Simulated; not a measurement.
C2H4BCl at 6 levels of theory: results, times and hardware

C2H4BCl has 8 atoms, and is taken here as neutral and with spin multiplicity 1. A run at the CCSD(T)/def2-TZVPP level (191 basis functions) took 18 s, on 2 threads of an AMD EPYC 9R45 (Zen 5).

Neighbour distances: C–Cl 1.83 Å, B–Cl 1.74 Å, B–C 1.30 Å, C–H 1.07 to 1.09 Å. Single points, computed with an electronic-structure code. Settings: def2-TZVPP (191 functions). Each one ran with 2 threads of an AMD EPYC 9R45 (Zen 5).

Method     Energy (hartree)  Correlation energy (hartree)  HOMO–LUMO gap (eV)  Wall time  Notes
PBE-D4     −563.22064        –                             –                   0.90 s
r²SCAN-D4  −563.45142        –                             –                   1.5 s
B3LYP-D4   −563.58144        –                             –                   1.1 s
PBE0-D4    −563.26317        –                             3.92                1.1 s
ωB97M-V    −563.46598        –                             –                   3.0 s
CCSD(T)    −562.81207        −0.70822                      –                   18 s       8 frozen orbitals

With matching settings and hardware, ωB97M-V took about 2.0 times as long as r²SCAN-D4, and CCSD(T) about 12 times.

The CCSD(T) run was launched with:
    dft run in.yaml --threads 2 --pin off --events-out ev --progress --plain --max-ram 4352MiB

Times are wall-clock times, each measured once on a host shared with other jobs, which makes it rough. The program was a development build of December 2026, and later builds may differ in speed. Unless noted, its times include a search for a lower state from other starts. Results belong to these settings; their convergence is not shown here.
